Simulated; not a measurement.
# How long does CCSD(T) take for C3H3ClO2?

C3H3ClO2 (SMILES O=COC=CCl) has 9 atoms, and is taken here as neutral and with spin multiplicity 1. A run at the CCSD(T)/def2-SVP level (103 basis functions) finished in 9.6 s, on 2 threads of an Intel Xeon at 2.7 GHz. Every run below took under ten seconds.

Neighbour distances: C–Cl 1.73 Å, C–O 1.21 to 1.37 Å, C–C 1.35 Å, C–H 1.10 to 1.12 Å. Single points, run with an electronic-structure code. Each one ran with 2 threads of an Intel Xeon at 2.7 GHz.
- MP2 (def2-TZVPP, 239 functions; 10 frozen orbitals): 6.3 s; energy −725.78695 hartree, correlation energy −1.12246 hartree
- CCSD(T) (def2-SVP, 103 functions; 10 frozen orbitals): 9.6 s; energy −725.14459 hartree, correlation energy −0.95377 hartree

No ratio is drawn from the two times, since the runs differ in settings.

Another geometry was used too. Neighbour distances: C–Cl 1.71 Å, C–O 1.19 to 1.37 Å, C–C 1.33 Å, C–H 1.08 to 1.10 Å. Single point, run with an electronic-structure code. Settings: def2-SVP (103 functions); no search from other starts. r²SCAN-D4 took 1.5 s on 2 threads of an Intel Xeon at 2.7 GHz. Result: energy −726.22830 hartree.

The CCSD(T)/def2-SVP run was launched with `dft run input.yaml --threads 2 --pin off --max-ram 4350MiB --events-out events.jsonl --progress --plain --runs-dir runs`.

Each time is the wall time of a single run on a shared host, where other jobs can slow it. The program was a development build of December 2026, and later builds may differ in speed. Unless noted, its times include a search for a lower state from other starts. The results hold for the settings shown, and need not be converged.
